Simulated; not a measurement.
# C2H5GaO at 11 levels of theory: results, times and hardware

C2H5GaO (SMILES [CH3][GaH][CH]=O) has 9 atoms, and is taken here as neutral and with spin multiplicity 1. A run at the CCSD(T)/def2-TZVPP level (211 basis functions) finished in 98 s, on 2 threads of an Intel Xeon Platinum 8375C (Ice Lake). Every run below took under five minutes.

Neighbour distances: Ga–C 1.96 to 2.02 Å, C–O 1.21 Å, Ga–H 1.57 Å, C–H 1.09 to 1.12 Å. Single points, computed with an electronic-structure code. Each one ran with 2 threads of an Intel Xeon Platinum 8375C (Ice Lake).

| Method | Basis | Energy (hartree) | Correlation energy (hartree) | HOMO–LUMO gap (eV) | Dipole (D) | Wall time | Notes |
| --- | --- | --- | --- | --- | --- | --- | --- |
| BLYP-D4 | def2-TZVPP (211 functions) | −2079.35739 | – | 2.66 | – | 3.1 s |  |
| revPBE-D4 | def2-TZVPP (211 functions) | −2079.15558 | – | 2.69 | – | 3.1 s |  |
| B97M-V | def2-TZVPP (211 functions) | −2078.93089 | – | 3.15 | – | 11 s |  |
| r²SCAN-D4 | def2-TZVPP (211 functions) | −2079.22521 | – | 3.10 | 2.38 | 6.5 s | also forces |
| HSE06-D4 | def2-TZVPP (211 functions) | −2078.88359 | – | 4.14 | – | 4.9 s |  |
| PBE0-D4 | def2-TZVPP (211 functions) | −2078.89263 | – | 4.92 | – | 5.5 s |  |
| r²SCANh-D4 | def2-TZVPP (211 functions) | −2079.20486 | – | 3.98 | – | 6.5 s |  |
| B2PLYP | def2-TZVPP (211 functions) | −2078.83507 | – | – | – | 9.0 s | 12 frozen orbitals |
| MP2 | def2-QZVPP (410 functions) | −2077.91077 | −1.08118 | – | – | 26 s | 12 frozen orbitals |
| RPA@PBE | def2-TZVPP (211 functions) | −2077.98943 | −1.27259 | – | – | 6.0 s | 12 frozen orbitals |
| CCSD(T) | def2-TZVPP (211 functions) | −2077.63142 | −0.84939 | – | – | 98 s | 12 frozen orbitals |

On like hardware and at like settings, B2PLYP/def2-TZVPP took about 2.9 times as long as BLYP-D4/def2-TZVPP, RPA@PBE/def2-TZVPP about 2.0 times and CCSD(T)/def2-TZVPP about 32 times. No ratio to BLYP-D4/def2-TZVPP is drawn for r²SCAN-D4/def2-TZVPP or MP2/def2-QZVPP, since the runs differ in settings.

The CCSD(T)/def2-TZVPP run was launched with `dft run in.yaml --threads 2 --pin off --events-out ev --progress --plain --max-ram 4352MiB`.

Times are wall-clock times, each measured once on a shared host, where other jobs can slow it. The times of the program are those of a development build of December 2026. Unless noted, its times include a search for a lower state from other starts. Results belong to these settings; their convergence is not shown here.
